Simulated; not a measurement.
# Ga2Bi at 2 levels of theory: results, times and hardware

The system is a crystal of composition Ga2Bi. A relaxation of cell and atoms at the r²SCAN level (6 atoms, 12×12×6 k mesh) needed 11 min, on 1 thread of an Arm Neoverse N1.

Starting cell: 6 atoms, space group P6_3/mmc, edges of 5.282, 5.282 and 5.955 Å, angles of 90°, 90° and 120°, 23.98 Å³ per atom. Relaxation of cell and atoms, run with an electronic-structure code. Settings: plane waves to 500 eV with PAW; a 12×12×6 k mesh; no spin polarisation. r²SCAN took 11 min on 1 thread of an Arm Neoverse N1. Result: relaxed volume 23.81 Å³/atom, no gap.

Starting cell: 6 atoms, space group P6_3/mmc, edges of 5.089, 5.089 and 6.138 Å, angles of 90°, 90° and 120°, 22.94 Å³ per atom. Relaxation of cell and atoms, computed with an electronic-structure code. Settings: plane waves to 420 eV with PAW; a 12×12×6 k mesh; no spin polarisation. PBEsol took 3.7 min on 1 thread of an Arm Neoverse N1. Result: relaxed volume 23.04 Å³/atom, no gap.

The r²SCAN run was launched with `dft run input.yaml --threads 1 --pin off --max-ram 2560MiB --backend cpu --events-out ev --progress --plain --runs-dir out`.

Times are wall-clock times, each measured once on a host shared with other jobs, which makes it rough. The times of the program are those of a development build of December 2026. The results hold for the settings shown, and need not be converged.
